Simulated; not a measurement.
# Si18N23: results and run times by method

The system is a supercell of composition Si18N23 with a charge of −1 per cell. A run at the HSE06 level (41 atoms, 1×1×1 shifted k mesh) finished in 7.6 s, on one NVIDIA H100 GPU and 4 threads of an AMD EPYC 7R13 (Zen 3), building on an earlier run. Every run below took under a minute.

Cell: 41 atoms, edges of 7.663, 7.663 and 8.778 Å, angles of 90°, 90° and 120°, 10.89 Å³ per atom. Single points with forces, run with an electronic-structure code. Settings: a 1×1×1 shifted k mesh; no spin polarisation. Each run used one NVIDIA H100 GPU and 4 threads of an AMD EPYC 7R13 (Zen 3).
- PBE (plane waves to 420 eV with PAW (an earlier set); started from an earlier run): 1.6 s; gap 2.21 eV, largest force 0.017 eV/Å
- r²SCAN (plane waves to 500 eV with PAW (an earlier set)): 2.3 s; gap 2.50 eV, largest force 0.362 eV/Å
- HSE06 (plane waves to 420 eV with PAW (an earlier set); started from an earlier run; also populations and analysis of states): 7.6 s; gap 3.19 eV, largest force 0.365 eV/Å

No ratio to PBE is drawn for r²SCAN or HSE06, since the runs differ in settings. From PBE to HSE06 the gap goes from 2.21 to 3.19 eV.

Another structure of this composition, at the start: 41 atoms, edges of 7.625, 7.625 and 8.731 Å, angles of 90°, 90° and 120°, 10.72 Å³ per atom. Relaxation of the atoms, run with an electronic-structure code. Further output: populations and analysis of states. Settings: plane waves to 420 eV with PAW; a 1×1×1 shifted k mesh; no spin polarisation; symmetry off. HSE06 took 33 s on one NVIDIA H100 GPU and 2 threads of an AMD EPYC 7R13 (Zen 3). Result: gap 3.08 eV.

The HSE06 (relaxation) run was launched with `dft run in.yaml --threads 2 --pin off --max-ram 30400MiB --runs-dir r --events-out ev --progress --plain --backend cuda --devices 0, --max-vram 18GiB`.

Each time is the wall time of a single run on a host shared with other jobs, which makes it rough. Other jobs may have used the GPU too. The program was a development build of December 2026, and later builds may differ in speed. Gaps lie between the cell's highest filled and lowest empty level on the k mesh. The 1×1×1 mesh is coarse, and a denser one would cost more. The results hold for the settings shown, and need not be converged.
